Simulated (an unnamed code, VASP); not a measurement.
# The cost of calculations on TlAl2As3

The system is a crystal of composition TlAl2As3. A relaxation of cell and atoms at the r²SCAN+rVV10 level (6 atoms, 12×12×4 k mesh) took 2.0 h in VASP, with 1 MPI rank on an AMD EPYC (Zen 5).

Starting cell: 6 atoms, space group P-3m1, edges of 3.835, 3.835 and 9.566 Å, angles of 90°, 90° and 120°, 20.31 Å³ per atom. Relaxation of cell and atoms, run with VASP 6.6.1. Settings: plane waves to 550 eV with PAW (Al, As, Tl_d); a 12×12×4 k mesh; no spin polarisation. r²SCAN+rVV10 took 2.0 h with 1 MPI rank on an AMD EPYC (Zen 5). Result: relaxed volume 20.77 Å³/atom, no gap.

The time of r²SCAN+rVV10 includes a first relaxation with PBE, which took 26 min.

Starting cell: 6 atoms, space group P-3m1, edges of 3.970, 3.970 and 9.820 Å, angles of 90°, 90° and 120°, 22.34 Å³ per atom. Relaxation of cell and atoms, computed with the unnamed code. Settings: plane waves to 420 eV with PAW; a 6×6×2 k mesh; no spin polarisation; PBEsol. Result: relaxed volume 20.31 Å³/atom, no gap.

Each step of the r²SCAN+rVV10 run was launched with `mpirun -np 1 vasp_std > vasp.out`.

Each time is the wall time of a single run on a host shared with other jobs, which makes it rough. The unnamed code was a development build of December 2026. Results belong to these settings; their convergence is not shown here.
